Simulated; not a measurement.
# How long does r²SCAN0 take for C2H10AlNSi?

C2H10AlNSi (SMILES [CH3][AlH][CH2]N[SiH3]) has 15 atoms, and is taken here as neutral and with spin multiplicity 3, which need not be its ground state. A run at the r²SCAN0/x2c-TZVPPall level (317 basis functions) finished in 70 s, on 4 threads of an Intel Xeon Platinum 8175M (Skylake). Every run below took under five minutes.

Neighbour distances include: Si–N 1.70 Å, Al–C 1.96 to 2.00 Å, C–N 1.47 Å, Si–H 1.48 to 1.52 Å. Single points, run with an electronic-structure code. Settings: unrestricted. Hardware for each run: 4 threads of an Intel Xeon Platinum 8175M (Skylake).
- BLYP-D3(BJ) (6-31++G**, 158 functions): 11 s; energy −668.66583 hartree
- r²SCAN0 (x2c-TZVPPall, 317 functions; no search from other starts; also forces): 70 s; energy −669.74673 hartree, dipole 3.64 D

No cost ratio is given, since the runs differ in settings.

The r²SCAN0/x2c-TZVPPall run was launched with `dft run in.yaml --threads 4 --pin off --events-out ev --progress --plain --max-ram 10444MiB`.

Each time is the wall time of a single run on a shared host, where other jobs can slow it. The program was a development build of December 2026, and later builds may differ in speed. Unless noted, its times include a search for a lower state from other starts. Results belong to these settings; their convergence is not shown here.
